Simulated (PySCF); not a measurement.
# C7H4F5N: results and run times by method

C7H4F5N (SMILES FC(F)(F)C(F)(F)c1ccncc1) has 17 atoms, and is taken here as neutral and with spin multiplicity 1. An NMR calculation at the PBE0/pcSseg-1 level (241 basis functions) finished in 30 s in PySCF, on 2 threads of an Intel Xeon Platinum 8488C (Sapphire Rapids).

Neighbour distances: C–F 1.32 to 1.35 Å, C–N 1.33 Å, C–C 1.39 to 1.54 Å, C–H 1.09 to 1.10 Å. NMR calculations, run with PySCF 2.14.0 (with in-house routines). Settings: density fitting. Hardware for each run: 2 threads of an Intel Xeon Platinum 8488C (Sapphire Rapids).

| Method | Basis | Mean C shielding (ppm) | Mean H shielding (ppm) | HOMO–LUMO gap (eV) | Wall time | Notes |
| --- | --- | --- | --- | --- | --- | --- |
| PBE0 | pcSseg-1 (241 functions) | 48.8 | 22.97 | 6.27 | 30 s | also field gradients |
| ωB97X-D | pcSseg-2 (524 functions) | 42.8 | 22.95 | 9.92 | 2.5 min |  |

No cost ratio is given, since the runs differ in settings.

Each time is the wall time of a single run on a shared host, where other jobs can slow it. The results hold for the settings shown, and need not be converged.
